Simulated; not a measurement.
# Si7H12 at 9 levels of theory: results, times and hardware

Si7H12 has 19 atoms, and is taken here with a charge of +1 and with spin multiplicity 2. A run at the RPA@PBE/def2-TZVP level (331 basis functions) finished in 23 s, on 4 threads of an Arm Neoverse V1, building on an earlier run.

Neighbour distances: Si–Si 2.37 to 2.41 Å, Si–H 1.50 to 1.51 Å. Single points, computed with an electronic-structure code. Settings: unrestricted; no search from other starts. Each run used 4 threads of an Arm Neoverse V1.

| Method | Basis | Energy (hartree) | Correlation energy (hartree) | Wall time | Notes |
| --- | --- | --- | --- | --- | --- |
| LDA | def2-TZVP (331 functions) | −2025.26064 | – | 6.0 s | started from an earlier run |
| PBE-D4 | def2-TZVP (331 functions) | −2032.42174 | – | 14 s | started from an earlier run |
| r²SCAN-D4 | def2-TZVP (331 functions) | −2033.26975 | – | 31 s | started from an earlier run; also forces |
| HF | 6-31G (115 functions) | −2028.84133 | – | 2.5 s |  |
| B3LYP-D4 | 6-31G (115 functions) | −2033.26437 | – | 5.5 s |  |
| PBE0-D4 | def2-TZVP (331 functions) | −2032.61932 | – | 44 s | started from an earlier run |
| r²SCANh-D4 | def2-TZVP (331 functions) | −2033.25770 | – | 47 s | started from an earlier run |
| MP2 | def2-TZVP (331 functions) | −2030.08339 | −0.79158 | 25 s | 35 frozen orbitals; started from an earlier run |
| RPA@PBE | def2-TZVP (331 functions) | −2030.74218 | −1.57189 | 23 s | 35 frozen orbitals; started from an earlier run |

With matching settings and hardware, B3LYP-D4/6-31G took about 2.2 times as long as HF/6-31G. No ratio to HF/6-31G is drawn for the other higher levels, since the runs differ in settings.

The RPA@PBE/def2-TZVP run was launched with `dft run in.yaml --threads 4 --pin off --events-out ev --progress --plain --max-ram 6963MiB`.

Times are wall-clock times, each measured once on a shared host, where other jobs can slow it. The times of the program are those of a development build of December 2026. Results belong to these settings; their convergence is not shown here.
